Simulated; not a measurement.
# Timings for FeGa31As32: r²SCAN and HSE06

The system is a supercell of composition FeGa31As32 with a charge of +1 per cell. A run at the HSE06 level (64 atoms, 1×1×1 shifted k mesh) took 4.4 min, on one NVIDIA H100 GPU and 11 threads of an AMD EPYC 7R13 (Zen 3). Every run below took under five minutes.

Cell: 64 atoms, edges of 11.320 Å, angles of 90°, 22.67 Å³ per atom. Single points with forces, populations and analysis of states, run with an electronic-structure code. Settings: a 1×1×1 shifted k mesh; spin-polarised; symmetry off. Hardware for each run: one NVIDIA H100 GPU and 11 threads of an AMD EPYC 7R13 (Zen 3).

| Method | Basis | Gap (eV) | Largest force (eV/Å) | Net moment (μB) | Wall time |
| --- | --- | --- | --- | --- | --- |
| r²SCAN | PAW, 500 eV | none | 1.146 | 4.00 | 40 s |
| HSE06 | PAW, 420 eV | – | 1.255 | – | 4.4 min |

No ratio is drawn from the two times, since the runs differ in settings. At one k point in this cell, the results of HSE06 may be off. The forces show that the atoms are well away from equilibrium.

The HSE06 run was launched with `dft run in.yaml --threads 11 --pin off --max-ram 161500MiB --runs-dir r --events-out ev --progress --plain --backend cuda --devices 0, --max-vram 75GiB`.

Times are wall-clock times, each measured once on a shared host, where other jobs can slow it. Other jobs may have used the GPU too. The program was a development build of December 2026, and later builds may differ in speed. With spin, its times can include a search for a lower state. The 1×1×1 mesh is coarse, and a denser one would cost more. Results belong to these settings; their convergence is not shown here.
